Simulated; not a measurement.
# Timings for CsCN: PBE and r²SCAN

The system is a crystal of composition CsCN. A relaxation of cell and atoms at the r²SCAN level (6 atoms, 6×6×4 k mesh) took 2.6 min, on 1 thread of an Arm Neoverse V2. Every run below took under five minutes.

Starting cell: 6 atoms, space group Cc, edges of 4.980, 4.980 and 9.379 Å, angles of 106.8°, 106.8° and 62.8°, 32.43 Å³ per atom. Relaxations of cell and atoms, run with an electronic-structure code. Settings: a 6×6×4 k mesh; no spin polarisation.
- PBE (plane waves to 420 eV with PAW): 68 s on 1 thread of an Arm Neoverse V1; relaxed volume 32.44 Å³/atom, gap 4.82 eV
- r²SCAN (plane waves to 500 eV with PAW): 2.6 min on 1 thread of an Arm Neoverse V2; relaxed volume 31.40 Å³/atom, gap 5.22 eV

No ratio is drawn from the two times, since the runs differ in hardware and settings.

The r²SCAN run was launched with `dft run input.yaml --threads 1 --pin off --max-ram 2560MiB --backend cpu --events-out ev --progress --plain --runs-dir out`.

Times are wall-clock times, each measured once on a host shared with other jobs, which makes it rough. The times of the program are those of a development build of December 2026. Gaps are read on the k mesh, which can miss the band edges. The results hold for the settings shown, and need not be converged.
